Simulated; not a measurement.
# How long does PBE0 take for C2H6F3GaTe?

C2H6F3GaTe has 13 atoms, and is taken here as neutral and with spin multiplicity 3, which need not be its ground state. A run at the PBE0-D4/def2-TZVP level (289 basis functions) needed 93 s, on 4 threads of an Arm Neoverse V1. Every run below took under five minutes.

Neighbour distances: Ga–Te 2.72 Å, C–Te 2.17 Å, Ga–F 1.77 to 1.80 Å, C–H 1.10 to 1.11 Å. Single points, computed with an electronic-structure code. Settings: def2-TZVP (289 functions); unrestricted; no search from other starts; core potential. Each run used 4 threads of an Arm Neoverse V1.

| Method | Energy (hartree) | Wall time | Notes |
| --- | --- | --- | --- |
| PBE-D4 | −2571.71245 | 21 s | started from an earlier run |
| r²SCAN-D4 | −2572.32182 | 24 s | started from an earlier run |
| PBE0-D4 | −2571.76752 | 93 s |  |

No ratio to PBE-D4 is drawn for r²SCAN-D4 or PBE0-D4, because of different settings or a start from an earlier run.

The PBE0-D4 run was launched with `dft run in.yaml --threads 4 --pin off --events-out ev --progress --plain --max-ram 4787MiB`.

Times are wall-clock times, each measured once on a host shared with other jobs, which makes it rough. The times of the program are those of a development build of December 2026. The results hold for the settings shown, and need not be converged.
